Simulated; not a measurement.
# How long does CCSD(T) take for InSi2H4OF?

InSi2H4OF has 9 atoms, and is taken here as neutral and with spin multiplicity 1. A run at the CCSD(T)/def2-SVP level (110 basis functions) needed 14 s, on 2 threads of an Arm Neoverse V2.

Neighbour distances include: In–O 2.09 Å, Si–Si 2.35 Å, Si–F 1.66 Å, Si–O 1.64 Å. Single points, computed with an electronic-structure code. Settings: core potential. Each run used 2 threads of an Arm Neoverse V2.

| Method | Basis | Energy (hartree) | Correlation energy (hartree) | HOMO–LUMO gap (eV) | Dipole (D) | Wall time | Notes |
| --- | --- | --- | --- | --- | --- | --- | --- |
| PBE0 | def2-TZVPD (258 functions) | −946.42721 | – | 5.54 | 3.71 | 14 s | also forces |
| MP2 | def2-TZVPP (252 functions) | −944.97386 | −0.99979 | – | – | 8.4 s | 16 frozen orbitals |
| CCSD(T) | def2-SVP (110 functions) | −944.22438 | −0.69378 | – | – | 14 s | 16 frozen orbitals |

No ratio to PBE0/def2-TZVPD is drawn for MP2/def2-TZVPP or CCSD(T)/def2-SVP, since the runs differ in settings.

The CCSD(T)/def2-SVP run was launched with `dft run input.yaml --threads 2 --pin off --max-ram 4350MiB --events-out events.jsonl --progress --plain --runs-dir runs`.

Each time is the wall time of a single run on a shared host, where other jobs can slow it. The times of the program are those of a development build of December 2026. Unless noted, its times include a search for a lower state from other starts. The results hold for the settings shown, and need not be converged.
